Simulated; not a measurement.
# Timings for CH6BNaSe: HF and r²SCAN

CH6BNaSe (SMILES B[Se+](C)[NaH-]) has 10 atoms, and is taken here as neutral and with spin multiplicity 1. A run at the r²SCAN-D4/def2-SVP level (105 basis functions) took 1.9 s, on 2 threads of an Arm Neoverse V2. Every run below took under ten seconds.

Neighbour distances include: Na–Se 2.84 Å, C–Se 1.96 Å, B–Se 1.85 Å, Na–H 1.58 Å. Single points, run with an electronic-structure code. Hardware for each run: 2 threads of an Arm Neoverse V2.

| Method | Basis | Energy (hartree) | Wall time | Notes |
| --- | --- | --- | --- | --- |
| r²SCAN-D4 | def2-SVP (105 functions) | −2629.86962 | 1.9 s | no search from other starts |
| HF | STO-3G (43 functions) | −2598.58892 | 0.16 s |  |

No cost ratio is given, since the runs differ in settings.

The r²SCAN-D4/def2-SVP run was launched with `dft run input.yaml --threads 2 --pin off --max-ram 4350MiB --events-out events.jsonl --progress --plain --runs-dir runs`.

Times are wall-clock times, each measured once on a shared host, where other jobs can slow it. The program was a development build of December 2026, and later builds may differ in speed. Unless noted, its times include a search for a lower state from other starts. The results hold for the settings shown, and need not be converged.
